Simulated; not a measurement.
# What RPBE and PBE0 cost for CH7FGeSi

CH7FGeSi (SMILES [CH3][GeH2][SiH2]F) has 11 atoms, and is taken here as neutral and with spin multiplicity 3, which need not be its ground state. A run at the PBE0-D3(BJ)/def2-TZVP level (189 basis functions) took 6.5 s, on 4 threads of an Arm Neoverse V1. Every run below took under a minute.

Neighbour distances include: Ge–Si 2.38 Å, Ge–C 1.96 Å, Si–F 1.61 Å, Ge–H 1.54 Å. Single points, run with an electronic-structure code. Hardware for each run: 4 threads of an Arm Neoverse V1.

| Method | Basis | Energy (hartree) | Dipole (D) | Wall time | Notes |
| --- | --- | --- | --- | --- | --- |
| RPBE | def2-TZVPP (250 functions) | −2508.45524 | 2.67 | 14 s | restricted open-shell; also forces |
| PBE0-D3(BJ) | def2-TZVP (189 functions) | −2508.05857 | – | 6.5 s | unrestricted |

No cost ratio is given, since the runs differ in settings.

The PBE0-D3(BJ)/def2-TZVP run was launched with `dft run in.yaml --threads 4 --pin off --events-out ev --progress --plain --max-ram 10444MiB`.

Each time is the wall time of a single run on a host shared with other jobs, which makes it rough. The times of the program are those of a development build of December 2026. Unless noted, its times include a search for a lower state from other starts. The results hold for the settings shown, and need not be converged.
